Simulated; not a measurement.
# How long does r²SCAN take for Cs2CaF4?

The system is a crystal of composition Cs2CaF4. A relaxation of cell and atoms at the r²SCAN+rVV10 level (7 atoms, 4×4×6 k mesh) needed 26 s, on 4 threads of an Arm Neoverse V2. Every run below took under a minute.

Starting cell: 7 atoms, space group P4/mmm, edges of 6.982, 6.982 and 3.837 Å, angles of 90°, 26.72 Å³ per atom. Relaxation of cell and atoms, computed with an electronic-structure code. Settings: plane waves to 500 eV with PAW; a 4×4×6 k mesh; no spin polarisation. r²SCAN+rVV10 took 26 s on 4 threads of an Arm Neoverse V2. Result: relaxed volume 26.47 Å³/atom, gap 4.35 eV.

Starting cell: 7 atoms, space group P4/mmm, edges of 6.371, 6.371 and 3.698 Å, angles of 90°, 21.44 Å³ per atom. Relaxation of cell and atoms, computed with an electronic-structure code. Further output: fields on a grid. Settings: plane waves to 420 eV with PAW; a 4×4×6 k mesh; no spin polarisation. PBEsol took 26 s on 4 threads of an Arm Neoverse V2. Result: relaxed volume 26.72 Å³/atom, gap 4.02 eV.

The r²SCAN+rVV10 run was launched with `dft run input.yaml --threads 4 --pin off --max-ram 4608MiB --backend cpu --events-out ev --progress --plain --runs-dir out`.

Each time is the wall time of a single run on a shared host, where other jobs can slow it. The program was a development build of December 2026, and later builds may differ in speed. Gaps are read on the k mesh, which can miss the band edges. Results belong to these settings; their convergence is not shown here.
